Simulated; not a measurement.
GaAl2NH6: results and run times by method

GaAl2NH6 (SMILES [NH2][Al]([AlH2])[GaH2]) has 10 atoms, and is taken here as neutral and with spin multiplicity 1. A run at the CCSD(T)/def2-TZVPP level (247 basis functions) took 2.0 min, on 4 threads of an Arm Neoverse V1. Every run below took under five minutes.

Neighbour distances include: Ga–Al 2.53 Å, Al–Al 2.61 Å, Al–N 1.78 Å, Ga–H 1.58 Å. Single points, computed with an electronic-structure code. Each one ran with 4 threads of an Arm Neoverse V1.

Method     Basis                       Energy (hartree)  Correlation energy (hartree)  HOMO–LUMO gap (eV)  Dipole (D)  Wall time  Notes
LDA        def2-TZVPP (247 functions)  −2462.47623       –                             2.03                –           1.4 s
revPBE-D4  def2-TZVPP (247 functions)  −2467.86394       –                             2.17                –           2.3 s
B97M-V     def2-TZVPP (247 functions)  −2467.62222       –                             2.33                –           9.0 s
r²SCAN-D4  def2-TZVPP (247 functions)  −2468.00966       –                             2.46                1.94        5.5 s      also forces
HSE06-D4   def2-TZVPP (247 functions)  −2467.54781       –                             3.01                –           3.8 s
LC-ωPBE    def2-TZVPP (247 functions)  −2467.65697       –                             8.09                –           3.0 s
PBE0-D4    def2-TZVPP (247 functions)  −2467.56435       –                             3.76                –           3.5 s
B2PLYP     def2-TZVPP (247 functions)  −2467.46016       –                             –                   –           6.5 s      20 frozen orbitals
MP2        def2-QZVPP (466 functions)  −2466.00058       −0.87314                      –                   –           23 s       20 frozen orbitals
RPA@PBE    def2-TZVPP (247 functions)  −2466.04773       −1.04786                      –                   –           6.0 s      20 frozen orbitals
CCSD(T)    def2-TZVPP (247 functions)  −2465.73592       −0.66601                      –                   –           2.0 min    20 frozen orbitals

At the same numerical settings on the same kind of machine, B2PLYP/def2-TZVPP took about 4.7 times as long as LDA/def2-TZVPP, RPA@PBE/def2-TZVPP about 4.3 times and CCSD(T)/def2-TZVPP about 87 times. No ratio to LDA/def2-TZVPP is drawn for r²SCAN-D4/def2-TZVPP or MP2/def2-QZVPP, since the runs differ in settings.

The CCSD(T)/def2-TZVPP run was launched with:
    dft run in.yaml --threads 4 --pin off --events-out ev --progress --plain --max-ram 10444MiB

Each time is the wall time of a single run on a host shared with other jobs, which makes it rough. The times of the program are those of a development build of December 2026. Unless noted, its times include a search for a lower state from other starts. The results hold for the settings shown, and need not be converged.
